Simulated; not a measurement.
# VTlH4: results and run times by method

The system is a crystal of composition VTlH4. A run at the r²SCAN level (6 atoms, 10×10×6 k mesh) finished in 27 s, on 1 thread of an Intel Xeon 6975P-C (Granite Rapids).

Starting cell: 6 atoms, space group P4/mmm, edges of 3.058, 3.058 and 6.790 Å, angles of 90°, 10.58 Å³ per atom. Relaxation of cell and atoms, computed with an electronic-structure code. Further output: populations. Settings: plane waves to 420 eV with PAW; a 10×10×6 k mesh; spin-polarised. PBE took 54 s on 1 thread of an Intel Xeon 6975P-C (Granite Rapids). Result: relaxed volume 10.41 Å³/atom, no gap, net moment 1.43 μB.

Another cell: 6 atoms, space group P4/mmm, edges of 3.074, 3.074 and 6.608 Å, angles of 90°, 10.41 Å³ per atom. Single point with forces, stress and populations, computed with an electronic-structure code. Settings: plane waves to 500 eV with PAW; a 10×10×6 k mesh; spin-polarised. r²SCAN took 27 s on 1 thread of an Intel Xeon 6975P-C (Granite Rapids). Result: no gap, pressure 0.2 GPa, largest force 0.054 eV/Å, net moment 1.78 μB.

The r²SCAN run was launched with `dft run input.yaml --threads 1 --pin off --max-ram 2560MiB --backend cpu --events-out ev --progress --plain --runs-dir out`.

Each time is the wall time of a single run on a shared host, where other jobs can slow it. The times of the program are those of a development build of December 2026. With spin, its times can include a search for a lower state. Some runs may not have reached the lowest state. The results hold for the settings shown, and need not be converged.
